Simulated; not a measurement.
# The cost of calculations on CH2Si2Sn

CH2Si2Sn (SMILES [Si]=C=[Si]=[SnH2]) has 6 atoms, and is taken here as neutral and with spin multiplicity 1. A run at the r²SCAN-D4/def2-SVP level (86 basis functions) needed 2.4 s, on 1 thread of an Arm Neoverse V2.

Neighbour distances: Sn–Si 2.97 Å, Si–C 1.76 to 1.77 Å, Sn–H 1.93 to 1.95 Å. Single points, computed with an electronic-structure code. Each run used 1 thread of an Arm Neoverse V2.

| Method | Basis | Energy (hartree) | Wall time | Notes |
| --- | --- | --- | --- | --- |
| r²SCAN-D4 | def2-SVP (86 functions) | −832.23755 | 2.4 s | no search from other starts; core potential |
| HF | STO-3G (52 functions) | −6572.80226 | 0.74 s |  |

No cost ratio is given, since the runs differ in settings.

The r²SCAN-D4/def2-SVP run was launched with `dft run input.yaml --threads 1 --pin off --max-ram 2610MiB --events-out events.jsonl --progress --plain --runs-dir runs`.

Times are wall-clock times, each measured once on a host shared with other jobs, which makes it rough. The program was a development build of December 2026, and later builds may differ in speed. Unless noted, its times include a search for a lower state from other starts. Results belong to these settings; their convergence is not shown here.
